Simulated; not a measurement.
# The cost of calculations on C3H6N2O

C3H6N2O (SMILES N=CCC(N)=O) has 12 atoms, and is taken here as neutral and with spin multiplicity 3, which need not be its ground state. A run at the PBE0/def2-SVPD level (171 basis functions) took 18 s, on 2 threads of an AMD EPYC 7R43 (Zen 3).

Neighbour distances include: C–O 1.22 Å, C–N 1.27 to 1.35 Å, C–C 1.50 to 1.54 Å, N–H 1.01 to 1.02 Å. Single point, computed with an electronic-structure code. Settings: def2-SVPD (171 functions); unrestricted. PBE0 took 18 s on 2 threads of an AMD EPYC 7R43 (Zen 3). Result: energy −301.94794 hartree.

Another geometry was used too. Neighbour distances include: C–O 1.21 Å, C–N 1.26 to 1.34 Å, C–C 1.49 to 1.54 Å, N–H 1.01 to 1.02 Å. Single point, run with an electronic-structure code. Settings: def2-SVP (114 functions); unrestricted; no search from other starts. r²SCAN-D4 took 5.1 s on 2 threads of an AMD EPYC 7R43 (Zen 3). Result: energy −302.10936 hartree.

The PBE0/def2-SVPD run was launched with `dft run input.yaml --threads 2 --pin off --max-ram 4350MiB --events-out events.jsonl --progress --plain --runs-dir runs`.

Times are wall-clock times, each measured once on a shared host, where other jobs can slow it. The times of the program are those of a development build of December 2026. Unless noted, its times include a search for a lower state from other starts. Results belong to these settings; their convergence is not shown here.
